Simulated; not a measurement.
Li5Ge2N: results and run times by method

The system is a periodic cell of composition Li5Ge2N. A run at the r²SCAN level (8 atoms, 10×8×8 k mesh) finished in 63 s, on 1 thread of an AMD EPYC 9R45 (Zen 5).

Cell: 8 atoms, edges of 5.077, 5.072 and 5.987 Å, angles of 103.7°, 105.6° and 114°, 15.59 Å³ per atom. Single points with forces and stress, run with an electronic-structure code. Settings: a 10×8×8 k mesh; no spin polarisation. Hardware for each run: 1 thread of an AMD EPYC 9R45 (Zen 5).

Method  Basis        Gap (eV)  Pressure (GPa)  Largest force (eV/Å)  Wall time  Notes
PBE     PAW, 420 eV  none      0.0             0.004                 3.5 min    also bands on a path, DOS, Bader charges, populations and fields on a grid
r²SCAN  PAW, 500 eV  none      −1.0            0.388                 63 s

No cost ratio is given, since the runs differ in settings.

The r²SCAN run was launched with:
    dft run input.yaml --threads 1 --pin off --max-ram 2560MiB --backend cpu --events-out ev --progress --plain --runs-dir out

Times are wall-clock times, each measured once on a shared host, where other jobs can slow it. The times of the program are those of a development build of December 2026. Results belong to these settings; their convergence is not shown here.
